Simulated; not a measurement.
# CH9NSi2 at 11 levels of theory: results, times and hardware

CH9NSi2 (SMILES C[SiH2]N[SiH3]) has 13 atoms, and is taken here as neutral and with spin multiplicity 1. A run at the CCSD(T)/def2-TZVPP level (272 basis functions) took 68 s, on 4 threads of an Intel Xeon Platinum 8488C (Sapphire Rapids).

Neighbour distances include: Si–N 1.72 to 1.73 Å, Si–C 1.87 Å, Si–H 1.48 to 1.49 Å, N–H 1.01 Å. Single points, computed with an electronic-structure code. Each run used 4 threads of an Intel Xeon Platinum 8488C (Sapphire Rapids).

| Method | Basis | Energy (hartree) | Correlation energy (hartree) | HOMO–LUMO gap (eV) | Dipole (D) | Wall time | Notes |
| --- | --- | --- | --- | --- | --- | --- | --- |
| LDA | def2-TZVPP (272 functions) | −674.15673 | – | 5.26 | – | 0.95 s |  |
| revPBE-D4 | def2-TZVPP (272 functions) | −677.23793 | – | 5.46 | – | 1.4 s |  |
| B97M-V | def2-TZVPP (272 functions) | −677.21435 | – | 5.99 | – | 4.8 s |  |
| r²SCAN-D4 | def2-TZVPP (272 functions) | −677.25867 | – | 6.14 | 1.34 | 2.8 s | also forces |
| CAM-B3LYP-D4 | def2-TZVPP (272 functions) | −677.34225 | – | 9.85 | – | 2.5 s |  |
| HSE06-D4 | def2-TZVPP (272 functions) | −676.99134 | – | 6.78 | – | 2.4 s |  |
| PBE0-D4 | def2-TZVPP (272 functions) | −677.01135 | – | 7.55 | – | 2.0 s |  |
| PBE-QIDH | def2-TZVPP (272 functions) | −676.82605 | – | – | – | 3.8 s | 12 frozen orbitals |
| MP2 | def2-QZVPP (524 functions) | −676.26389 | −0.69258 | – | – | 16 s | 12 frozen orbitals |
| RPA@PBE | def2-TZVPP (272 functions) | −676.65341 | −1.15940 | – | – | 3.9 s | 12 frozen orbitals |
| CCSD(T) | def2-TZVPP (272 functions) | −676.27854 | −0.73084 | – | – | 68 s | 12 frozen orbitals |

With matching settings and hardware, PBE-QIDH/def2-TZVPP took about 2.7 times as long as revPBE-D4/def2-TZVPP, RPA@PBE/def2-TZVPP about 2.8 times and CCSD(T)/def2-TZVPP about 48 times. No ratio to revPBE-D4/def2-TZVPP is drawn for r²SCAN-D4/def2-TZVPP or MP2/def2-QZVPP, since the runs differ in settings.

The CCSD(T)/def2-TZVPP run was launched with `dft run in.yaml --threads 4 --pin off --events-out ev --progress --plain --max-ram 10444MiB`.

Each time is the wall time of a single run on a shared host, where other jobs can slow it. The times of the program are those of a development build of December 2026. Unless noted, its times include a search for a lower state from other starts. The results hold for the settings shown, and need not be converged.
